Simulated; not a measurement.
# Ge65: results and run times by method

The system is a supercell of composition Ge65 with a charge of −1 per cell. A run at the HSE06 level (65 atoms, 1×1×1 shifted k mesh) took 84 s, on one NVIDIA GB200 GPU and 8 threads of an Arm Neoverse V2. Every run below took under five minutes.

Cell: 65 atoms, edges of 11.351 Å, angles of 90°, 22.50 Å³ per atom. Single point with forces, populations and analysis of states, run with an electronic-structure code. Settings: plane waves to 420 eV with PAW; a 1×1×1 shifted k mesh; spin-polarised; symmetry off. HSE06 took 84 s on one NVIDIA GB200 GPU and 8 threads of an Arm Neoverse V2. Result: largest force 0.113 eV/Å.

At one k point in this cell, the results of HSE06 may be off.

Starting cell: 65 atoms, edges of 11.351 Å, angles of 90°, 22.50 Å³ per atom. Its atoms' positions may differ from those above. Relaxation of the atoms, computed with an electronic-structure code. Further output: populations. Settings: plane waves to 420 eV with PAW; a 1×1×1 shifted k mesh; spin-polarised; symmetry off. PBEsol took 10 s on one NVIDIA GB200 GPU and 8 threads of an Arm Neoverse V2. Result: gap 0.04 eV, net moment 0.75 μB.

The HSE06 run was launched with `dft run in.yaml --threads 8 --pin off --max-ram 118750MiB --runs-dir r --events-out ev --progress --plain --backend cuda --devices 0, --max-vram 170GiB`.

Times are wall-clock times, each measured once on a shared host, where other jobs can slow it. Other jobs may have used the GPU too. The program was a development build of December 2026, and later builds may differ in speed. With spin, its times can include a search for a lower state. Gaps lie between the cell's highest filled and lowest empty level on the k mesh. The results hold for the settings shown, and need not be converged.
